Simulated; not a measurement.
# BNH5: results and run times by method

BNH5 has 7 atoms, and is taken here with a charge of +1 and with spin multiplicity 1. A run at the CCSD(T)/def2-TZVPP level (132 basis functions) finished in 4.2 s, on 2 threads of an Arm Neoverse V2. Every run below took under ten seconds.

Neighbour distances: B–N 1.31 Å, N–H 1.02 to 1.03 Å, B–H 1.17 Å, H–H 0.75 Å. No bond of normal length joins BNH3 and H2, which come within 1.89 Å. Single points, run with an electronic-structure code. Settings: def2-TZVPP (132 functions). Each one ran with 2 threads of an Arm Neoverse V2.
- PBE-D4: 0.70 s; energy −82.19590 hartree
- r²SCAN-D4: 1.3 s; energy −82.26180 hartree
- B3LYP-D4: 0.90 s; energy −82.33352 hartree
- PBE0-D4: 0.75 s; energy −82.20829 hartree, HOMO–LUMO gap 8.16 eV
- ωB97M-V: 2.6 s; energy −82.26765 hartree
- CCSD(T) (2 frozen orbitals): 4.2 s; energy −82.13727 hartree, correlation energy −0.35296 hartree

With matching settings and hardware, ωB97M-V took about 2.0 times as long as r²SCAN-D4, and CCSD(T) about 3.2 times. No ratio to r²SCAN-D4 is drawn for B3LYP-D4 or PBE0-D4, because of a very short run.

The CCSD(T) run was launched with `dft run in.yaml --threads 2 --pin off --events-out ev --progress --plain --max-ram 4352MiB`.

Each time is the wall time of a single run on a host shared with other jobs, which makes it rough. The times of the program are those of a development build of December 2026. Unless noted, its times include a search for a lower state from other starts. The results hold for the settings shown, and need not be converged.
